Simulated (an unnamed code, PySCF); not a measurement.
# The cost of calculations on C2H10BNO

C2H10BNO (SMILES COC[BH2-][NH3+]) has 15 atoms, and is taken here as neutral and with spin multiplicity 1.

Neighbour distances include: C–O 1.40 to 1.45 Å, B–N 1.64 Å, B–C 1.64 Å, N–H 1.01 to 1.03 Å. Single points, computed with the unnamed code. Hardware for each run: 2 threads of an Intel Xeon at 2.7 GHz.
- r²SCAN-D4 (def2-SVP, 120 functions; no search from other starts): 2.3 s; energy −236.73011 hartree
- HF (STO-3G, 35 functions): 0.30 s; energy −232.59898 hartree

No ratio is drawn from the two times, since the runs differ in settings.

Another geometry was used too. Neighbour distances include: C–O 1.40 to 1.42 Å, B–N 1.65 Å, B–C 1.64 Å, N–H 1.01 Å. TDDFT calculation with polarisability, computed with PySCF 2.14.0 (with in-house routines). Settings: def2-SVPD (183 functions); density fitting; PBE0 (8 singlets and 3 triplets). Result: lowest singlet excitation 5.47 eV, HOMO–LUMO gap 6.35 eV.

The r²SCAN-D4/def2-SVP run was launched with `dft run input.yaml --threads 2 --pin off --max-ram 4350MiB --events-out events.jsonl --progress --plain --runs-dir runs`.

Each time is the wall time of a single run on a host shared with other jobs, which makes it rough. The times of the unnamed code are those of a development build of December 2026. Unless noted, its times include a search for a lower state from other starts. Results belong to these settings; their convergence is not shown here.
